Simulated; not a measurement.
# What PBEsol and r²SCAN cost for LaCuS2

The system is a crystal of composition LaCuS2. A relaxation of cell and atoms at the r²SCAN+rVV10 level (8 atoms, 6×4×4 k mesh) finished in 2.2 min, on 4 threads of an Intel Xeon Platinum 8259CL (Cascade Lake).

Starting cell: 8 atoms, space group Pmmn, edges of 4.098, 5.371 and 7.810 Å, angles of 90°, 21.49 Å³ per atom. Relaxation of cell and atoms, run with an electronic-structure code. Settings: plane waves to 500 eV with PAW; a 6×4×4 k mesh; no spin polarisation. r²SCAN+rVV10 took 2.2 min on 4 threads of an Intel Xeon Platinum 8259CL (Cascade Lake). Result: relaxed volume 22.38 Å³/atom, gap 1.36 eV.

Starting cell: 8 atoms, space group P1, edges of 4.079, 5.370 and 7.811 Å, angles of 89.5°, 90.9° and 89.6°, 21.38 Å³ per atom. Relaxation of cell and atoms, computed with an electronic-structure code. Further output: fields on a grid. Settings: plane waves to 420 eV with PAW; a 4×4×2 k mesh; no spin polarisation. PBEsol took 2.5 min on 4 threads of an Intel Xeon Platinum 8259CL (Cascade Lake). Result: relaxed volume 20.86 Å³/atom, gap 1.13 eV.

The r²SCAN+rVV10 run was launched with `dft run input.yaml --threads 4 --pin off --max-ram 4608MiB --backend cpu --events-out ev --progress --plain --runs-dir out`.

Times are wall-clock times, each measured once on a host shared with other jobs, which makes it rough. The program was a development build of December 2026, and later builds may differ in speed. Gaps are read on the k mesh, which can miss the band edges. The results hold for the settings shown, and need not be converged.
